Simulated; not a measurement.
# Rh2Si2Bi at 2 levels of theory: results, times and hardware

The system is a crystal of composition Rh2Si2Bi. A relaxation of cell and atoms at the r²SCAN level (5 atoms, 12×12×12 k mesh) finished in 78 s, on 1 thread of an Intel Xeon 6975P-C (Granite Rapids). Every run below took under five minutes.

Starting cell: 5 atoms, space group I4/mmm, edges of 5.591 Å, angles of 135.7°, 135.7° and 64.4°, 16.81 Å³ per atom. Relaxation of cell and atoms, computed with an electronic-structure code. Settings: plane waves to 500 eV with PAW; a 12×12×12 k mesh; no spin polarisation. r²SCAN took 78 s on 1 thread of an Intel Xeon 6975P-C (Granite Rapids). Result: relaxed volume 16.82 Å³/atom, no gap.

Starting cell: 5 atoms, space group I4/mmm, edges of 5.573 Å, angles of 135.9°, 135.9° and 64.1°, 16.52 Å³ per atom. Relaxation of cell and atoms, run with an electronic-structure code. Settings: plane waves to 420 eV with PAW; a 12×12×12 k mesh; no spin polarisation. PBEsol took 80 s on 1 thread of an Arm Neoverse V2. Result: relaxed volume 16.56 Å³/atom, no gap.

The r²SCAN run was launched with `dft run input.yaml --threads 1 --pin off --max-ram 2560MiB --backend cpu --events-out ev --progress --plain --runs-dir out`.

Times are wall-clock times, each measured once on a host shared with other jobs, which makes it rough. The times of the program are those of a development build of December 2026. The results hold for the settings shown, and need not be converged.
